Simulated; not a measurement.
# W18AgS36 at 3 levels of theory: results, times and hardware

The system is a supercell of composition W18AgS36. A run at the HSE06 level (55 atoms, 1×1×1 shifted k mesh) needed 69 s, on one NVIDIA H100 GPU and 2 threads of an AMD EPYC 7R13 (Zen 3), building on an earlier run. Every run below took under five minutes.

Cell: 55 atoms, edges of 9.381, 9.381 and 12.165 Å, angles of 90°, 90° and 120°, 16.86 Å³ per atom. Single points with forces, computed with an electronic-structure code. Settings: a 1×1×1 shifted k mesh; spin-polarised; total moment held. Hardware for each run: one NVIDIA H100 GPU and 2 threads of an AMD EPYC 7R13 (Zen 3).

| Method | Basis | Gap (eV) | Largest force (eV/Å) | Net moment (μB) | Wall time | Notes |
| --- | --- | --- | --- | --- | --- | --- |
| PBE | PAW (an earlier set), 550 eV | 0.05 | 0.007 | 1.00 | 5.2 s |  |
| r²SCAN | PAW (an earlier set), 500 eV | 0.09 | 0.330 | 1.00 | 14 s |  |
| HSE06 | PAW (an earlier set), 420 eV | – | 0.529 | – | 69 s | started from an earlier run; also populations, field gradients and analysis of states |

No ratio to PBE is drawn for r²SCAN or HSE06, since the runs differ in settings. At one k point in this cell, the results of HSE06 may be off.

Times are wall-clock times, each measured once on a host shared with other jobs, which makes it rough. Other jobs may have used the GPU too. The program was a development build of December 2026, and later builds may differ in speed. With spin, its times can include a search for a lower state. Gaps lie between the cell's highest filled and lowest empty level on the k mesh. The 1×1×1 mesh is coarse, and a denser one would cost more. Results belong to these settings; their convergence is not shown here.
